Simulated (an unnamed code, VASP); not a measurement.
# CuGaBr4: results and run times by method

The system is a crystal of composition CuGaBr4. A relaxation of cell and atoms at the r²SCAN+rVV10 level (12 atoms, 4×4×2 k mesh) took 2.0 min in the unnamed code, on 4 threads of an Arm Neoverse V2.

Starting cell: 12 atoms, space group P-42c, edges of 5.724, 5.724 and 10.486 Å, angles of 90°, 28.63 Å³ per atom. Relaxation of cell and atoms, run with the unnamed code. Settings: plane waves to 500 eV with PAW; a 4×4×2 k mesh; no spin polarisation. r²SCAN+rVV10 took 2.0 min on 4 threads of an Arm Neoverse V2. Result: relaxed volume 27.96 Å³/atom, gap 1.99 eV.

The cell is the same as at the start above. Single point with forces and stress, computed with VASP 6.6.1. Settings: plane waves to 600 eV with PAW (Br, Cu, Ga_d); a 4×4×2 k mesh; no spin polarisation; PBEsol. Result: gap 1.62 eV, pressure 0.1 GPa, largest force 0.016 eV/Å.

The r²SCAN+rVV10 run was launched with `dft run input.yaml --threads 4 --pin off --max-ram 4608MiB --backend cpu --events-out ev --progress --plain --runs-dir out`.

Each time is the wall time of a single run on a host shared with other jobs, which makes it rough. The unnamed code was a development build of December 2026, and later builds may differ in speed. Gaps are read on the k mesh, which can miss the band edges. Results belong to these settings; their convergence is not shown here.
